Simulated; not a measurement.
# SiH3SO at 6 levels of theory: results, times and hardware

SiH3SO (SMILES OS[SiH2-]) has 6 atoms, and is taken here with a charge of −1 and with spin multiplicity 1. A run at the CCSD(T)/def2-TZVPPD level (190 basis functions) needed 12 s, on 2 threads of an AMD EPYC 9R45 (Zen 5). Every run below took under a minute.

Neighbour distances: Si–S 2.19 Å, S–O 1.72 Å, Si–H 1.53 Å, O–H 0.97 Å. Single points, run with an electronic-structure code. Settings: def2-TZVPPD (190 functions). Each one ran with 2 threads of an AMD EPYC 9R45 (Zen 5).
- PBE-D4: 0.75 s; energy −764.39537 hartree
- r²SCAN-D4: 1.4 s; energy −764.69290 hartree
- B3LYP-D4: 1.1 s; energy −764.83603 hartree
- PBE0-D4: 1.1 s; energy −764.44615 hartree, HOMO–LUMO gap 4.53 eV
- ωB97M-V: 2.9 s; energy −764.71441 hartree
- CCSD(T) (11 frozen orbitals): 12 s; energy −763.73485 hartree, correlation energy −0.62714 hartree

With matching settings and hardware, ωB97M-V took about 2.1 times as long as r²SCAN-D4, and CCSD(T) about 8.9 times.

The CCSD(T) run was launched with `dft run in.yaml --threads 2 --pin off --events-out ev --progress --plain --max-ram 4352MiB`.

Each time is the wall time of a single run on a shared host, where other jobs can slow it. The program was a development build of December 2026, and later builds may differ in speed. Unless noted, its times include a search for a lower state from other starts. The results hold for the settings shown, and need not be converged.
